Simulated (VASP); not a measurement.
# How long does HSE06 take for AmO?

The system is a crystal of composition AmO. A run at the HSE06 level (2 atoms, 6×6×6 k mesh) took 25 min in VASP, with 4 MPI ranks on an Intel Xeon 6975P-C (Granite Rapids).

Cell: 2 atoms, space group F-43m, edges of 3.988 Å, angles of 60°, 22.42 Å³ per atom. Single points with populations and fields on a grid, run with VASP 6.6.1. Settings: a 6×6×6 k mesh; spin-polarised.
- PBE+U (plane waves to 600 eV with PAW (Am, O); U = 4 eV on Am; symmetry off): 3.0 min with 1 MPI rank on an Intel Xeon Platinum 8375C (Ice Lake); no gap, pressure −4.8 GPa, net moment 6.99 μB
- HSE06 (plane waves to 520 eV with PAW (Am, O)): 25 min with 4 MPI ranks on an Intel Xeon 6975P-C (Granite Rapids); no gap, pressure −8.5 GPa, net moment 6.99 μB

No cost ratio is given, since the runs differ in hardware and settings. The time of HSE06 includes a first step with PBE, which took 11 s.

Each step of the HSE06 run was launched with `mpirun -np 4 vasp_std > vasp.out`.

Each time is the wall time of a single run on a shared host, where other jobs can slow it. Some runs may not have reached the lowest state. The results hold for the settings shown, and need not be converged.
